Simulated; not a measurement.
# C4H4ClF3O: results and run times by method

C4H4ClF3O (SMILES FC(F)(F)OC1CC1Cl) has 13 atoms, and is taken here as neutral and with spin multiplicity 1. A run at the r²SCAN-D4/def2-SVP level (150 basis functions) took 2.1 s, on 4 threads of an Arm Neoverse V1. Every run below took under ten seconds.

Neighbour distances include: C–Cl 1.75 Å, C–F 1.33 to 1.34 Å, C–O 1.32 to 1.42 Å, C–C 1.50 Å. Single points, computed with an electronic-structure code. Hardware for each run: 4 threads of an Arm Neoverse V1.

| Method | Basis | Energy (hartree) | Wall time | Notes |
| --- | --- | --- | --- | --- |
| r²SCAN-D4 | def2-SVP (150 functions) | −988.94169 | 2.1 s | no search from other starts |
| HF | STO-3G (53 functions) | −974.46802 | 0.22 s |  |

No cost ratio is given, since the runs differ in settings.

The r²SCAN-D4/def2-SVP run was launched with `dft run input.yaml --threads 4 --pin off --max-ram 7830MiB --events-out events.jsonl --progress --plain --runs-dir runs`.

Times are wall-clock times, each measured once on a host shared with other jobs, which makes it rough. The times of the program are those of a development build of December 2026. Unless noted, its times include a search for a lower state from other starts. Results belong to these settings; their convergence is not shown here.
